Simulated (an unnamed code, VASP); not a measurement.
Timings for NaHgI3: r²SCAN and HSE06

The system is a crystal of composition NaHgI3. A run at the HSE06 level (5 atoms, 2×2×2 k mesh) needed 38 s in the unnamed code, on 4 threads of an Arm Neoverse V1.

Cell: 5 atoms, space group Pm-3m, edges of 5.963 Å, angles of 90°, 42.40 Å³ per atom. Single points with forces and stress, run with the unnamed code. Settings: no spin polarisation. Each one ran with 4 threads of an Arm Neoverse V1.

Method  Basis        k mesh  Gap (eV)  Pressure (GPa)  Wall time  Notes
r²SCAN  PAW, 500 eV  4×4×4   none      0.0             5.2 s      also fields on a grid
HSE06   PAW, 420 eV  2×2×2   none      −0.1            38 s

No ratio is drawn from the two times, since the runs differ in settings.

Starting cell: 5 atoms, space group Pm-3m, edges of 5.865 Å, angles of 90°, 40.35 Å³ per atom. Relaxation of cell and atoms, run with VASP 6.6.1. Settings: plane waves to 550 eV with PAW (Hg, I, Na_pv); a 4×4×4 k mesh; no spin polarisation; r²SCAN+rVV10 with 1 MPI rank on an Intel Xeon. Result: relaxed volume 41.67 Å³/atom, no gap.

The HSE06 run was launched with:
    dft run input.yaml --threads 4 --pin off --max-ram 4608MiB --backend cpu --events-out ev --progress --plain --runs-dir out

Times are wall-clock times, each measured once on a host shared with other jobs, which makes it rough. The times of the unnamed code are those of a development build of December 2026. The 2×2×2 mesh is coarse, and a denser one would cost more. The results hold for the settings shown, and need not be converged.
